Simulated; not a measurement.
# What HF and r²SCAN cost for Si2NHF

Si2NHF (SMILES N=[Si]=[Si+]F) has 5 atoms, and is taken here with a charge of +1 and with spin multiplicity 1. A run at the r²SCAN-D4/def2-SVP level (69 basis functions) finished in 3.6 s, on 1 thread of an AMD EPYC 7R43 (Zen 3). Every run below took under ten seconds.

Neighbour distances: Si–Si 2.30 Å, Si–F 1.60 Å, Si–N 1.58 Å, N–H 1.01 Å. Single points, computed with an electronic-structure code. Hardware for each run: 1 thread of an AMD EPYC 7R43 (Zen 3).

| Method | Basis | Energy (hartree) | HOMO–LUMO gap (eV) | Wall time | Notes |
| --- | --- | --- | --- | --- | --- |
| r²SCAN-D4 | def2-SVP (69 functions) | −733.41882 | 2.45 | 3.6 s | no search from other starts |
| HF | STO-3G (29 functions) | −723.31365 | – | 0.39 s |  |

No ratio is drawn from the two times, since the runs differ in settings.

The r²SCAN-D4/def2-SVP run was launched with `dft run input.yaml --threads 1 --pin off --max-ram 2610MiB --events-out events.jsonl --progress --plain --runs-dir runs`.

Each time is the wall time of a single run on a host shared with other jobs, which makes it rough. The times of the program are those of a development build of December 2026. Unless noted, its times include a search for a lower state from other starts. Results belong to these settings; their convergence is not shown here.
